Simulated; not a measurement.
CH4OSSi: results and run times by method

CH4OSSi has 8 atoms, and is taken here as neutral and with spin multiplicity 1. A run at the CCSD(T)/def2-TZVPP level (202 basis functions) needed 11 s, on 4 threads of an Intel Xeon 6975P-C (Granite Rapids).

Neighbour distances include: C–S 1.79 Å, Si–C 1.93 Å, C–O 1.20 Å, S–H 1.34 Å. The geometry need not be a minimum. Single points, run with an electronic-structure code. Hardware for each run: 4 threads of an Intel Xeon 6975P-C (Granite Rapids).

Method     Basis                       Energy (hartree)  Correlation energy (hartree)  HOMO–LUMO gap (eV)  Wall time  Notes
BLYP-D4    def2-TZVPP (202 functions)  −803.46119        –                             –                   0.65 s
PBE-D4     def2-TZVPP (202 functions)  −803.03178        –                             –                   0.70 s
B97M-V     def2-TZVPP (202 functions)  −803.27528        –                             –                   2.2 s
r²SCAN-D4  def2-TZVPP (202 functions)  −803.36237        –                             –                   1.2 s
HF         STO-3G (32 functions)       −792.32475        –                             –                   0.10 s
B3LYP-D4   def2-TZVPP (202 functions)  −803.52727        –                             –                   0.90 s
PBE0-D4    def2-TZVPP (202 functions)  −803.08757        –                             5.89                1.0 s
ωB97M-V    def2-TZVPP (202 functions)  −803.38626        –                             –                   2.4 s
B2PLYP     def2-TZVPP (202 functions)  −803.14220        –                             –                   1.6 s      12 frozen orbitals
MP2        def2-QZVPP (374 functions)  −802.34415        −0.74293                      –                   6.5 s      12 frozen orbitals
RPA@PBE    def2-TZVPP (202 functions)  −802.67259        −1.15935                      –                   1.5 s      12 frozen orbitals
CCSD(T)    def2-TZVPP (202 functions)  −802.33728        −0.76180                      –                   11 s       12 frozen orbitals

With matching settings and hardware, B2PLYP/def2-TZVPP took about 0.73 times as long as B97M-V/def2-TZVPP, RPA@PBE/def2-TZVPP about 0.67 times and CCSD(T)/def2-TZVPP about 4.9 times. A ratio under one can come from fewer iterations or a quieter host. No ratio to B97M-V/def2-TZVPP is drawn for B3LYP-D4/def2-TZVPP or MP2/def2-QZVPP, because of different settings or a very short run.

The CCSD(T)/def2-TZVPP run was launched with:
    dft run in.yaml --threads 4 --pin off --events-out ev --progress --plain --max-ram 9574MiB

Times are wall-clock times, each measured once on a shared host, where other jobs can slow it. The times of the program are those of a development build of December 2026. Unless noted, its times include a search for a lower state from other starts. The results hold for the settings shown, and need not be converged.
